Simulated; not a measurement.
# The cost of calculations on C4H3F7

C4H3F7 (SMILES FC(F)C(F)(F)CC(F)(F)F) has 14 atoms, and is taken here as neutral and with spin multiplicity 1. A run at the CCSD(T)/def2-TZVPP level (383 basis functions) finished in 45 s, on one NVIDIA H100 GPU and 4 threads of an AMD EPYC 7R13 (Zen 3).

Neighbour distances: C–F 1.33 to 1.35 Å, C–C 1.51 to 1.54 Å, C–H 1.09 Å. Single points, computed with an electronic-structure code. Hardware for each run: one NVIDIA H100 GPU and 4 threads of an AMD EPYC 7R13 (Zen 3).

| Method | Basis | Energy (hartree) | Correlation energy (hartree) | HOMO–LUMO gap (eV) | Dipole (D) | Wall time | Notes |
| --- | --- | --- | --- | --- | --- | --- | --- |
| LDA | def2-TZVPP (383 functions) | −847.72344 | – | 8.36 | – | 9.0 s |  |
| BLYP-D4 | def2-TZVPP (383 functions) | −853.42818 | – | 8.52 | – | 25 s |  |
| B97M-V | def2-TZVPP (383 functions) | −853.27833 | – | 9.35 | – | 21 s |  |
| r²SCAN-D4 | def2-TZVPP (383 functions) | −853.16208 | – | 9.31 | 1.21 | 35 s | also forces |
| HSE06-D4 | def2-TZVPP (383 functions) | −852.65798 | – | 10.48 | – | 22 s |  |
| PBE0-D4 | def2-TZVPP (383 functions) | −852.69431 | – | 11.27 | – | 16 s |  |
| r²SCAN0-D4 | def2-TZVPP (383 functions) | −853.05060 | – | 11.91 | – | 23 s |  |
| B2PLYP | def2-TZVPP (383 functions) | −853.02176 | – | – | – | 26 s | 11 frozen orbitals |
| MP2 | def2-QZVPP (717 functions) | −852.30070 | −2.58567 | – | – | 16 s | 11 frozen orbitals |
| RPA@PBE | def2-TZVPP (383 functions) | −853.11992 | −3.58063 | – | – | 9.0 s | 11 frozen orbitals |
| CCSD(T) | def2-TZVPP (383 functions) | −852.15365 | −2.47466 | – | – | 45 s | 11 frozen orbitals |

No ratio to LDA/def2-TZVPP is drawn for the higher levels, because of different settings or a GPU on a shared host. A busy host probably lengthened several of these runs.

The CCSD(T)/def2-TZVPP run was launched with `dft run in.yaml --threads 4 --pin off --events-out ev --progress --plain --max-ram 66560MiB --backend cuda --devices 0, --max-vram 37GiB`.

Each time is the wall time of a single run on a host shared with other jobs, which makes it rough. Other jobs may have used the GPU too. The program was a development build of December 2026, and later builds may differ in speed. Unless noted, its times include a search for a lower state from other starts. Results belong to these settings; their convergence is not shown here.
